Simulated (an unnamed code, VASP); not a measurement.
# The cost of calculations on BaP2N4

The system is a crystal of composition BaP2N4. A relaxation of cell and atoms at the r²SCAN+rVV10 level (7 atoms, 6×6×6 k mesh) finished in 65 s in the unnamed code, on 4 threads of an Arm Neoverse V1.

Starting cell: 7 atoms, space group I-4, edges of 5.149 Å, angles of 119.5°, 119.5° and 90.9°, 13.90 Å³ per atom. Relaxation of cell and atoms, computed with the unnamed code. Further output: fields on a grid. Settings: plane waves to 500 eV with PAW; a 6×6×6 k mesh; no spin polarisation. r²SCAN+rVV10 took 65 s on 4 threads of an Arm Neoverse V1. Result: relaxed volume 13.86 Å³/atom, gap 3.91 eV.

The cell is the same as at the start above. Single point with forces and stress, run with VASP 6.6.1. Settings: plane waves to 600 eV with PAW (Ba_sv, N, P); a 6×6×6 k mesh; no spin polarisation; PBEsol. Result: gap 3.57 eV, pressure 0.4 GPa, largest force 0.071 eV/Å.

The r²SCAN+rVV10 run was launched with `dft run input.yaml --threads 4 --pin off --max-ram 4608MiB --backend cpu --events-out ev --progress --plain --runs-dir out`.

Each time is the wall time of a single run on a host shared with other jobs, which makes it rough. The unnamed code was a development build of December 2026, and later builds may differ in speed. Gaps are read on the k mesh, which can miss the band edges. The results hold for the settings shown, and need not be converged.
